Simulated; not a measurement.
# How long does PBE0 take for Al11N11H28?

Al11N11H28 has 50 atoms, and is taken here as neutral and with spin multiplicity 3, which need not be its ground state. A run at the PBE0-D4/def2-TZVP level (916 basis functions) needed 51 s, on one NVIDIA H100 GPU and 2 threads of an AMD EPYC 7R13 (Zen 3). Every run below took under a minute.

Neighbour distances: Al–Al 2.99 Å, Al–N 1.88 to 1.99 Å, Al–H 1.60 to 1.63 Å, N–H 1.03 to 1.04 Å. Single points, computed with an electronic-structure code. Settings: def2-TZVP (916 functions); unrestricted; no search from other starts; density fitting. Each one ran with one NVIDIA H100 GPU and 2 threads of an AMD EPYC 7R13 (Zen 3).
- PBE-D4 (started from an earlier run): 31 s; energy −3284.93120 hartree
- PBE0-D4: 51 s; energy −3285.21352 hartree

No cost ratio is given, since the runs differ in settings.

The PBE0-D4 run was launched with `dft run in.yaml --threads 2 --pin off --events-out ev --progress --plain --max-ram 32768MiB --backend cuda --devices 0, --max-vram 18GiB`.

Each time is the wall time of a single run on a shared host, where other jobs can slow it. Other jobs may have used the GPU too. The times of the program are those of a development build of December 2026. Results belong to these settings; their convergence is not shown here.
